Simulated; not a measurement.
# How long does HSE06 take for InAl15O24?

The system is a supercell of composition InAl15O24 with a charge of +1 per cell. A run at the HSE06 level (40 atoms, 1×1×1 shifted k mesh) finished in 36 s, on one NVIDIA H100 GPU and 2 threads of an AMD EPYC 7R13 (Zen 3), building on an earlier run.

Cell: 40 atoms, edges of 5.181, 10.361 and 10.361 Å, angles of 55.3°, 8.76 Å³ per atom. Single points with forces, run with an electronic-structure code. Settings: a 1×1×1 shifted k mesh; spin-polarised; total moment held. Hardware for each run: one NVIDIA H100 GPU and 2 threads of an AMD EPYC 7R13 (Zen 3).
- PBE (plane waves to 550 eV with PAW (an earlier set)): 3.7 s; gap 0.09 eV, largest force 0.009 eV/Å, net moment 1.00 μB
- r²SCAN (plane waves to 500 eV with PAW (an earlier set)): 4.2 s; gap 0.12 eV, largest force 0.122 eV/Å, net moment 1.00 μB
- HSE06 (plane waves to 420 eV with PAW (an earlier set); started from an earlier run; also populations, field gradients and analysis of states): 36 s; gap 0.64 eV, largest force 0.319 eV/Å, net moment 1.00 μB

No ratio to PBE is drawn for r²SCAN or HSE06, since the runs differ in settings. At one k point in this cell, the results of HSE06 may be off.

Each time is the wall time of a single run on a shared host, where other jobs can slow it. Other jobs may have used the GPU too. The times of the program are those of a development build of December 2026. With spin, its times can include a search for a lower state. Gaps lie between the cell's highest filled and lowest empty level on the k mesh. The 1×1×1 mesh is coarse, and a denser one would cost more. Results belong to these settings; their convergence is not shown here.
